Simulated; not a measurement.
# What PBE and HSE06 cost for SrAl31O47

The system is a supercell of composition SrAl31O47 with a charge of +1 per cell. A run at the HSE06 level (79 atoms, 1×1×1 k mesh) took 9.5 s, on one NVIDIA H100 GPU and 4 threads of an AMD EPYC 7R13 (Zen 3), building on an earlier run. Every run below took under ten seconds.

Cell: 79 atoms, edges of 10.361 Å, angles of 55.3°, 8.87 Å³ per atom. Single points with forces, computed with an electronic-structure code. Settings: no spin polarisation. Each run used one NVIDIA H100 GPU and 4 threads of an AMD EPYC 7R13 (Zen 3).

| Method | Basis | k mesh | Gap (eV) | Largest force (eV/Å) | Wall time | Notes |
| --- | --- | --- | --- | --- | --- | --- |
| PBE | PAW (an earlier set), 420 eV | 2×2×2 shifted | 4.05 | 0.061 | 4.9 s | started from an earlier run; also populations and analysis of states |
| r²SCAN | PAW (an earlier set), 500 eV | 1×1×1 | 4.58 | 0.221 | 2.0 s |  |
| HSE06 | PAW (an earlier set), 420 eV | 1×1×1 | 5.60 | 0.332 | 9.5 s | started from an earlier run; also populations and analysis of states |

No ratio to PBE is drawn for r²SCAN or HSE06, since the runs differ in settings.

Each time is the wall time of a single run on a shared host, where other jobs can slow it. Other jobs may have used the GPU too. The program was a development build of December 2026, and later builds may differ in speed. Gaps lie between the cell's highest filled and lowest empty level on the k mesh. The 1×1×1 mesh is coarse, and a denser one would cost more. The results hold for the settings shown, and need not be converged.
